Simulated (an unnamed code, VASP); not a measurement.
# Si33C32: results and run times by method

The system is a supercell of composition Si33C32 with a charge of −1 per cell. A run at the HSE06 level (65 atoms, 1×1×1 shifted k mesh) finished in 13 s in the unnamed code, on one NVIDIA GB200 GPU and 8 threads of an Arm Neoverse V2.

Cell: 65 atoms, edges of 8.714 Å, angles of 90°, 10.18 Å³ per atom. Single point with forces, populations and analysis of states, run with the unnamed code. Settings: plane waves to 420 eV with PAW; a 1×1×1 shifted k mesh; spin-polarised; symmetry off. HSE06 took 13 s on one NVIDIA GB200 GPU and 8 threads of an Arm Neoverse V2. Result: largest force 0.131 eV/Å.

At one k point in this cell, the results of HSE06 may be off.

The cell is the same as above. Single point with forces, stress and populations, run with VASP 6.6.1. Settings: plane waves to 520 eV with PAW (C, Si); a 1×1×1 shifted k mesh; spin-polarised; symmetry off. PBEsol result: no gap, largest force 0.403 eV/Å.

The HSE06 run was launched with `dft run in.yaml --threads 8 --pin off --max-ram 118750MiB --runs-dir r --events-out ev --progress --plain --backend cuda --devices 0, --max-vram 170GiB`.

Times are wall-clock times, each measured once on a shared host, where other jobs can slow it. Other jobs may have used the GPU too. The times of the unnamed code are those of a development build of December 2026. With spin, its times can include a search for a lower state. The 1×1×1 mesh is coarse, and a denser one would cost more. Some runs may not have reached the lowest state. Results belong to these settings; their convergence is not shown here.
